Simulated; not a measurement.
# The cost of calculations on C3H5FSi

C3H5FSi (SMILES FC1([SiH3])C=C1) has 10 atoms, and is taken here as neutral and with spin multiplicity 1. A run at the CCSD(T)/def2-TZVPP level (236 basis functions) took 1.8 min, on 4 threads of an Arm Neoverse V1.

Neighbour distances include: Si–C 1.88 Å, C–F 1.41 Å, C–C 1.29 to 1.47 Å, Si–H 1.49 Å. Single points, run with an electronic-structure code. Each one ran with 4 threads of an Arm Neoverse V1.

| Method | Basis | Energy (hartree) | Correlation energy (hartree) | HOMO–LUMO gap (eV) | Dipole (D) | Wall time | Notes |
| --- | --- | --- | --- | --- | --- | --- | --- |
| PBE-D4 | def2-TZVPP (236 functions) | −506.26106 | – | 5.21 | 2.16 | 2.2 s | also forces |
| r²SCAN-D4 | def2-TZVPP (236 functions) | −506.51644 | – | 5.68 | 2.24 | 4.3 s | also forces |
| B3LYP-D4 | def2-TZVPP (236 functions) | −506.69206 | – | 7.01 | 2.26 | 3.9 s | also forces |
| PBE0-D4 | def2-TZVPP (236 functions) | −506.29903 | – | 7.47 | – | 2.6 s |  |
| ωB97X-V | def2-TZVPP (236 functions) | −506.54325 | – | 12.05 | – | 7.0 s |  |
| B2PLYP | def2-TZVPP (236 functions) | −506.37229 | – | – | – | 4.5 s | 9 frozen orbitals |
| MP2 | def2-QZVPP (448 functions) | −505.80621 | −0.90967 | – | – | 18 s | 9 frozen orbitals |
| CCSD(T) | def2-TZVPP (236 functions) | −505.79504 | −0.91691 | – | – | 1.8 min | 9 frozen orbitals |

With matching settings and hardware, r²SCAN-D4/def2-TZVPP took about 2.0 times as long as PBE-D4/def2-TZVPP, and B3LYP-D4/def2-TZVPP about 1.8 times. No ratio to PBE-D4/def2-TZVPP is drawn for the other higher levels, since the runs differ in settings.

The CCSD(T)/def2-TZVPP run was launched with `dft run in.yaml --threads 4 --pin off --events-out ev --progress --plain --max-ram 10444MiB`.

Each time is the wall time of a single run on a shared host, where other jobs can slow it. The times of the program are those of a development build of December 2026. Unless noted, its times include a search for a lower state from other starts. Results belong to these settings; their convergence is not shown here.
